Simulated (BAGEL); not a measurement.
# SiP2H5F at 3 levels of theory: results, times and hardware

SiP2H5F (SMILES F[SiH](P)P) has 9 atoms, and is taken here as neutral and with spin multiplicity 1. A run at the B3LYP/6-31G* level (78 basis functions) needed 9.0 s in BAGEL, on 1 thread of an Arm Neoverse V1.

Neighbour distances: Si–P 2.25 to 2.26 Å, Si–F 1.62 Å, P–H 1.38 to 1.39 Å, Si–H 1.46 Å. Single points, run with BAGEL 1.2.2. Settings: 6-31G* (78 functions); density fitting with qzvpp-jkfit. Each one ran with 1 thread of an Arm Neoverse V1.
- HF: 1.8 s; energy −1072.75927 hartree, HOMO–LUMO gap 13.10 eV, dipole 1.48 D
- B3LYP: 9.0 s; energy −1075.09460 hartree, HOMO–LUMO gap 6.88 eV, dipole 1.31 D
- PBE0: 9.6 s; energy −1074.56080 hartree, HOMO–LUMO gap 7.28 eV, dipole 1.33 D

No ratio to HF is drawn for B3LYP or PBE0, because of a very short run.

The B3LYP run was launched with `BAGEL_NUM_THREADS=1 BAGEL input.json > input.out`.

Times are wall-clock times, each measured once on a shared host, where other jobs can slow it. Results belong to these settings; their convergence is not shown here.
